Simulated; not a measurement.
# How long does r²SCAN take for CdTe3?

The system is a crystal of composition CdTe3. A run at the r²SCAN level (4 atoms, 8×8×6 k mesh) needed 16 s, on 1 thread of an Intel Xeon 6975P-C (Granite Rapids). Every run below took under a minute.

Cell: 4 atoms, space group P4/mmm, edges of 4.463, 4.463 and 6.195 Å, angles of 90°, 30.85 Å³ per atom. Single points with forces and stress, computed with an electronic-structure code. Settings: an 8×8×6 k mesh; no spin polarisation. Each one ran with 1 thread of an Intel Xeon 6975P-C (Granite Rapids).
- PBE (plane waves to 420 eV with PAW; also bands on a path, DOS, Bader charges, populations and fields on a grid): 41 s; no gap, pressure 0.0 GPa
- r²SCAN (plane waves to 500 eV with PAW): 16 s; no gap, pressure −0.9 GPa

No cost ratio is given, since the runs differ in settings.

The r²SCAN run was launched with `dft run input.yaml --threads 1 --pin off --max-ram 2560MiB --backend cpu --events-out ev --progress --plain --runs-dir out`.

Times are wall-clock times, each measured once on a host shared with other jobs, which makes it rough. The times of the program are those of a development build of December 2026. The results hold for the settings shown, and need not be converged.
